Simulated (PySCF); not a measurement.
# Timings for C2H7N2: r²SCAN and PBE0

C2H7N2 (SMILES NCC=[NH2+]) has 11 atoms, and is taken here with a charge of +1 and with spin multiplicity 1. A run at the PBE0-D3(BJ)/def2-TZVP level (166 basis functions) finished in 3.8 s in PySCF, on 1 thread of an AMD EPYC 7B13 (Zen 3). Every run below took under a minute.

Neighbour distances: C–N 1.27 to 1.44 Å, C–C 1.49 Å, N–H 1.02 to 1.05 Å, C–H 1.10 to 1.11 Å. Single points, run with PySCF 2.14.0 (with in-house routines). Settings: def2-TZVP (166 functions); density fitting. Hardware for each run: 1 thread of an AMD EPYC 7B13 (Zen 3).

| Method | Energy (hartree) | HOMO–LUMO gap (eV) | Wall time |
| --- | --- | --- | --- |
| r²SCAN-D3(BJ) | −189.63580 | 3.83 | 13 s |
| PBE0-D3(BJ) | −189.52965 | 5.91 | 3.8 s |

No ratio is drawn from the two times, since the runs differ in settings.

Each time is the wall time of a single run on a host shared with other jobs, which makes it rough. Results belong to these settings; their convergence is not shown here.
